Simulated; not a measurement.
# C2H6OSSi at 11 levels of theory: results, times and hardware

C2H6OSSi (SMILES C=C(O)S[SiH3]) has 11 atoms, and is taken here as neutral and with spin multiplicity 1. A run at the CCSD(T)/def2-TZVPP level (261 basis functions) took 2.4 min, on 4 threads of an Arm Neoverse V2.

Neighbour distances include: Si–S 2.14 Å, C–S 1.78 Å, C–O 1.35 Å, C–C 1.33 Å. Single points, computed with an electronic-structure code. Each run used 4 threads of an Arm Neoverse V2.

| Method | Basis | Energy (hartree) | Correlation energy (hartree) | HOMO–LUMO gap (eV) | Dipole (D) | Wall time | Notes |
| --- | --- | --- | --- | --- | --- | --- | --- |
| LDA | def2-TZVPP (261 functions) | −838.99511 | – | 4.43 | – | 1.2 s |  |
| revPBE-D4 | def2-TZVPP (261 functions) | −842.65726 | – | 4.54 | – | 1.9 s |  |
| B97M-V | def2-TZVPP (261 functions) | −842.61110 | – | 5.00 | – | 9.5 s |  |
| r²SCAN-D4 | def2-TZVPP (261 functions) | −842.67153 | – | 4.99 | 1.08 | 4.8 s | also forces |
| HSE06-D4 | def2-TZVPP (261 functions) | −842.35462 | – | 5.80 | – | 3.2 s |  |
| PBE0-D4 | def2-TZVPP (261 functions) | −842.37717 | – | 6.58 | – | 2.9 s |  |
| r²SCAN0-D4 | def2-TZVPP (261 functions) | −842.64236 | – | 6.89 | – | 5.5 s |  |
| PBE-QIDH | def2-TZVPP (261 functions) | −842.17397 | – | – | – | 5.5 s | 13 frozen orbitals |
| MP2 | def2-QZVPP (491 functions) | −841.58946 | −0.93100 | – | – | 22 s | 13 frozen orbitals |
| RPA@PBE | def2-TZVPP (261 functions) | −842.00575 | −1.43979 | – | – | 4.9 s | 13 frozen orbitals |
| CCSD(T) | def2-TZVPP (261 functions) | −841.58432 | −0.95318 | – | – | 2.4 min | 13 frozen orbitals |

At the same numerical settings on the same kind of machine, PBE-QIDH/def2-TZVPP took about 4.4 times as long as LDA/def2-TZVPP, RPA@PBE/def2-TZVPP about 3.9 times and CCSD(T)/def2-TZVPP about 120 times. No ratio to LDA/def2-TZVPP is drawn for r²SCAN-D4/def2-TZVPP or MP2/def2-QZVPP, since the runs differ in settings.

The CCSD(T)/def2-TZVPP run was launched with `dft run in.yaml --threads 4 --pin off --events-out ev --progress --plain --max-ram 10444MiB`.

Each time is the wall time of a single run on a shared host, where other jobs can slow it. The program was a development build of December 2026, and later builds may differ in speed. Unless noted, its times include a search for a lower state from other starts. Results belong to these settings; their convergence is not shown here.
